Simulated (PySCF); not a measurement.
# C6H11 at 2 levels of theory: results, times and hardware

C6H11 (SMILES [CH+]1CCCCC1) has 17 atoms, and is taken here with a charge of +1 and with spin multiplicity 1. An NMR calculation at the PBE0/6-31G* level (106 basis functions) finished in 13 s in PySCF, on 1 thread of an Intel Xeon Platinum 8259CL (Cascade Lake). Every run below took under a minute.

Neighbour distances: C–C 1.43 to 1.53 Å, C–H 1.09 to 1.11 Å. NMR calculations, run with PySCF 2.14.0 (with in-house routines). Settings: density fitting. Hardware for each run: 1 thread of an Intel Xeon Platinum 8259CL (Cascade Lake).

| Method | Basis | Mean C shielding (ppm) | Mean H shielding (ppm) | HOMO–LUMO gap (eV) | Wall time | Notes |
| --- | --- | --- | --- | --- | --- | --- |
| BP86 | pcSseg-1 (157 functions) | 88.2 | 27.37 | 3.21 | 22 s | continuum solvent, methanol |
| PBE0 | 6-31G* (106 functions) | 109.7 | 28.00 | 5.01 | 13 s |  |

No cost ratio is given, since the runs differ in settings.

Times are wall-clock times, each measured once on a host shared with other jobs, which makes it rough. The results hold for the settings shown, and need not be converged.
